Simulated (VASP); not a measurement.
# How long does r²SCAN take for TmAgTe2?

The system is a crystal of composition TmAgTe2. A run at the r²SCAN+U level (4 atoms, 5×5×3 k mesh) needed 12 min in VASP, with 1 MPI rank on an AMD EPYC 9R45 (Zen 5).

Cell: 4 atoms, space group P-3m1, edges of 4.320, 4.320 and 6.999 Å, angles of 90°, 90° and 120°, 28.27 Å³ per atom. Single points with forces, stress and populations, run with VASP 6.6.1. Settings: plane waves to 520 eV with PAW (Ag, Te, Tm); spin-polarised.

| Method | k mesh | Gap (eV) | Pressure (GPa) | Largest force (eV/Å) | Net moment (μB) | Wall time | Hardware | Notes |
| --- | --- | --- | --- | --- | --- | --- | --- | --- |
| PBE | 7×7×4 | none | 1.1 | 0.352 | 1.60 | 4.7 min | 1 MPI rank, Intel Xeon 6975P-C (Granite Rapids) |  |
| r²SCAN+U | 5×5×3 | – | 1.5 | 0.401 | 1.00 | 12 min | 1 MPI rank, AMD EPYC 9R45 (Zen 5) | U = 4 eV on Ag, 4 eV on Tm; total moment held; also fields on a grid |

No ratio is drawn from the two times, since the runs differ in hardware and settings.

The r²SCAN+U run was launched with `mpirun -np 1 vasp_std > vasp.out`.

Each time is the wall time of a single run on a host shared with other jobs, which makes it rough. Some runs may not have reached the lowest state. The results hold for the settings shown, and need not be converged.
